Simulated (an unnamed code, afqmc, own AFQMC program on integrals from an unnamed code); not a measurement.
# Timings for RuH: PBE, CCSDT(Q) and more

RuH has 2 atoms, and is taken here as neutral and with spin multiplicity 6, which need not be its ground state. A run at the CCSDT(Q)/def2-TZVPP level (70 basis functions) took 18 s in the unnamed code, on one NVIDIA H100 GPU and 2 threads of an AMD EPYC 7R13 (Zen 3).

Neighbour distances: Ru–H 1.75 Å. Single points, computed with the unnamed code. Settings: unrestricted; core potential.

| Method | Basis | Energy (hartree) | Correlation energy (hartree) | Wall time | Hardware | Notes |
| --- | --- | --- | --- | --- | --- | --- |
| BLYP | def2-QZVPP (118 functions) | −95.31976 | – | 7.0 s | 1 × NVIDIA H100 + 2 threads, AMD EPYC 7R13 (Zen 3) |  |
| PBE | def2-QZVPP (118 functions) | −95.36584 | – | 3.8 s | 1 × NVIDIA H100 + 2 threads, AMD EPYC 7R13 (Zen 3) |  |
| B97M-V | def2-QZVPP (118 functions) | −95.35825 | – | 13 s | 1 × NVIDIA H100 + 2 threads, AMD EPYC 7R13 (Zen 3) |  |
| r²SCAN | def2-QZVPP (118 functions) | −95.39637 | – | 8.0 s | 1 × NVIDIA H100 + 2 threads, AMD EPYC 7R13 (Zen 3) |  |
| HF | def2-QZVPP (118 functions) | −94.66823 | – | 4.6 s | 1 thread, AMD EPYC 7R13 (Zen 3) |  |
| B3LYP | def2-QZVPP (118 functions) | −95.38841 | – | 5.5 s | 1 × NVIDIA H100 + 2 threads, AMD EPYC 7R13 (Zen 3) |  |
| PBE0 | def2-QZVPP (118 functions) | −95.34376 | – | 4.0 s | 1 × NVIDIA H100 + 2 threads, AMD EPYC 7R13 (Zen 3) |  |
| ωB97M-V | def2-QZVPP (118 functions) | −95.25739 | – | 8.0 s | 1 × NVIDIA H100 + 2 threads, AMD EPYC 7R13 (Zen 3) |  |
| B2PLYP | def2-QZVPP (118 functions) | −95.16868 | – | 6.5 s | 1 × NVIDIA H100 + 2 threads, AMD EPYC 7R13 (Zen 3) | 4 frozen orbitals |
| RPA@PBE | def2-TZVPP (70 functions) | −94.97752 | −0.33728 | 10 s | 1 thread, AMD EPYC 7R13 (Zen 3) | 4 frozen orbitals |
| CCSD(T) | def2-QZVPP (118 functions) | −94.87969 | −0.21145 | 17 s | 1 × NVIDIA H100 + 2 threads, AMD EPYC 7R13 (Zen 3) | 4 frozen orbitals |
| CCSDT(Q) | def2-TZVPP (70 functions) | −94.86443 | −0.19905 | 18 s | 1 × NVIDIA H100 + 2 threads, AMD EPYC 7R13 (Zen 3) | 4 frozen orbitals |

No ratio to PBE/def2-QZVPP is drawn for the higher levels, because of different hardware or settings or searches for a lower state.

The geometry is the same as above. Single points, run with afqmc (an in-house AFQMC program). Settings: unrestricted; 9 correlated electrons; integrals made beforehand.

| Method | Basis | Energy (hartree) | Hardware | Notes |
| --- | --- | --- | --- | --- |
| AFQMC/HF | def2-TZVP (46 functions) | −94.81892 | 1 thread, Arm Neoverse V1 | phaseless, with the HF trial state; statistical error 1.07 millihartree |
| AFQMC/HF | def2-TZVPP (70 functions) | −94.86212 | 1 × NVIDIA H100 + 2 threads, AMD EPYC 7R13 (Zen 3) | phaseless, with the HF trial state; statistical error 0.51 millihartree |

The CCSDT(Q)/def2-TZVPP run was launched with `dft run in.yaml --threads 2 --pin off --events-out ev --progress --plain --max-ram 24576MiB --backend cuda --devices 0, --max-vram 18GiB`.

Each time is the wall time of a single run on a host shared with other jobs, which makes it rough. Other jobs may have used the GPU too. The times of the unnamed code are those of a development build of December 2026. Unless noted, its times include a search for a lower state from other starts. The results hold for the settings shown, and need not be converged.
